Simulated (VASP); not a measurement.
# CdZn15Ge16As32: results and run times by method

The system is a periodic cell of composition CdZn15Ge16As32. A run at the HSE06 level (64 atoms, 1×1×1 k mesh) took 16 min in VASP, on one NVIDIA H100 GPU and 1 MPI rank on an AMD EPYC 7R13 (Zen 3).

Cell: 64 atoms, edges of 11.345, 11.339 and 11.201 Å, angles of 90°, 22.51 Å³ per atom. Single points with forces, stress and fields on a grid, run with VASP 6.6.1. Settings: plane waves to 520 eV with PAW (As, Cd, Ge_d, Zn); no spin polarisation. Each one ran with one NVIDIA H100 GPU and 1 MPI rank on an AMD EPYC 7R13 (Zen 3).
- PBEsol (1×1×1 shifted mesh; symmetry off): 2.9 min; gap 0.90 eV, pressure 0.3 GPa, largest force 0.024 eV/Å
- HSE06 (1×1×1 mesh; PRECFOCK = Fast): 16 min; gap 1.09 eV, pressure 1.4 GPa, largest force 0.516 eV/Å

No cost ratio is given, since the runs differ in settings. The time of HSE06 includes a first step with PBE, which took 1.9 min.

Each step of the HSE06 run was launched with `mpirun -np 1 vasp_gam > vasp.out`.

Each time is the wall time of a single run on a shared host, where other jobs can slow it. Other jobs may have used the GPU too. Gaps are read on the k mesh, which can miss the band edges. Results belong to these settings; their convergence is not shown here.
